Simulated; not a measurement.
# Timings for ZrH2: PBE, CCSD(T) and more

ZrH2 has 3 atoms, and is taken here with a charge of +1 and with spin multiplicity 4, which need not be its ground state. A run at the CCSD(T)/def2-QZVPP level (141 basis functions) took 36 s, on one NVIDIA H100 GPU and 2 threads of an AMD EPYC 7R13 (Zen 3). Every run below took under five minutes.

Neighbour distances: Zr–H 1.96 Å. Single points, run with an electronic-structure code. Settings: unrestricted; core potential.

| Method | Basis | Energy (hartree) | Correlation energy (hartree) | Wall time | Hardware | Notes |
| --- | --- | --- | --- | --- | --- | --- |
| BLYP | def2-TZVPP (84 functions) | −47.74683 | – | 51 s | 1 thread, Arm Neoverse V1 |  |
| PBE | def2-TZVPP (84 functions) | −47.77747 | – | 47 s | 1 thread, Arm Neoverse V1 |  |
| r²SCAN | def2-TZVPP (84 functions) | −47.79749 | – | 2.0 min | 1 thread, Arm Neoverse V1 |  |
| HF | def2-TZVPP (84 functions) | −47.29353 | – | 5.5 s | 1 thread, Arm Neoverse V1 |  |
| B3LYP | def2-TZVPP (84 functions) | −47.79630 | – | 33 s | 1 thread, Arm Neoverse V1 |  |
| PBE0 | def2-TZVPP (84 functions) | −47.76082 | – | 13 s | 1 thread, Arm Neoverse V1 |  |
| ωB97M-V | def2-TZVPP (84 functions) | −47.67212 | – | 54 s | 1 thread, Arm Neoverse V1 |  |
| B2PLYP | def2-TZVPP (84 functions) | −47.61372 | – | 54 s | 1 thread, Arm Neoverse V1 | 4 frozen orbitals |
| MP2 | def2-mTZVP (39 functions) | −47.43651 | −0.15778 | 0.15 s | 1 thread, Arm Neoverse V1 | no frozen orbitals; no search from other starts; density fitting |
| RPA@PBE | def2-TZVPP (84 functions) | −47.45990 | −0.18528 | 91 s | 1 thread, Arm Neoverse V1 | 4 frozen orbitals |
| CCSD(T) | def2-TZVPP (84 functions) | −47.36891 | −0.07538 | 1.7 min | 1 thread, Arm Neoverse V1 | 4 frozen orbitals |
| CCSD(T) | def2-QZVPP (141 functions) | −47.37420 | −0.07806 | 36 s | 1 × NVIDIA H100 + 2 threads, AMD EPYC 7R13 (Zen 3) | 4 frozen orbitals |
| CCSDT(Q) | def2-SVP (41 functions) | −47.34081 | −0.06359 | 26 s | 1 thread, Arm Neoverse V1 | 4 frozen orbitals |

No ratio to PBE/def2-TZVPP is drawn for the higher levels, because of different hardware or settings or searches for a lower state. The T1 diagnostic reaches 0.098, so coupled cluster is less dependable here than usual.

The CCSD(T)/def2-QZVPP run was launched with `dft run in.yaml --threads 2 --pin off --events-out ev --progress --plain --max-ram 24576MiB --backend cuda --devices 0, --max-vram 18GiB`.

Times are wall-clock times, each measured once on a host shared with other jobs, which makes it rough. Other jobs may have used the GPU too. The program was a development build of December 2026, and later builds may differ in speed. Unless noted, its times include a search for a lower state from other starts. The results hold for the settings shown, and need not be converged.
